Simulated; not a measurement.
# How long does RPA@PBE take for Ca8O8?

Ca8O8 has 16 atoms, and is taken here as neutral and with spin multiplicity 1. A run at the RPA@PBE/def2-SVP level (304 basis functions) finished in 49 s, on 4 threads of an Arm Neoverse V2, building on an earlier run. Every run below took under a minute.

Neighbour distances: Ca–Ca 3.10 to 4.28 Å, Ca–O 2.05 to 2.31 Å. Single points, run with an electronic-structure code. Settings: no search from other starts. Hardware for each run: 4 threads of an Arm Neoverse V2.
- PBE-D4 (def2-SVP, 304 functions; started from an earlier run): 19 s; energy −6019.97824 hartree, HOMO–LUMO gap 0.91 eV
- r²SCAN-D4 (def2-SVP, 304 functions; started from an earlier run; also forces): 47 s; energy −6021.79569 hartree, HOMO–LUMO gap 1.37 eV, dipole 1.56 D
- HF (STO-3G, 144 functions): 4.4 s; energy −5950.32486 hartree, HOMO–LUMO gap 5.93 eV
- PBE0-D4 (def2-SVP, 304 functions; started from an earlier run; also forces): 43 s; energy −6020.26531 hartree, HOMO–LUMO gap 2.55 eV, dipole 1.50 D
- MP2 (def2-SVP, 304 functions; 48 frozen orbitals; started from an earlier run): 41 s; energy −6015.24000 hartree, correlation energy −2.63100 hartree
- RPA@PBE (def2-SVP, 304 functions; 48 frozen orbitals; started from an earlier run): 49 s; energy −6016.22053 hartree, correlation energy −3.87717 hartree

No ratio to PBE-D4/def2-SVP is drawn for the higher levels, because of different settings or a start from an earlier run.

The RPA@PBE/def2-SVP run was launched with `dft run in.yaml --threads 4 --pin off --events-out ev --progress --plain --max-ram 6963MiB`.

Times are wall-clock times, each measured once on a shared host, where other jobs can slow it. The times of the program are those of a development build of December 2026. Results belong to these settings; their convergence is not shown here.
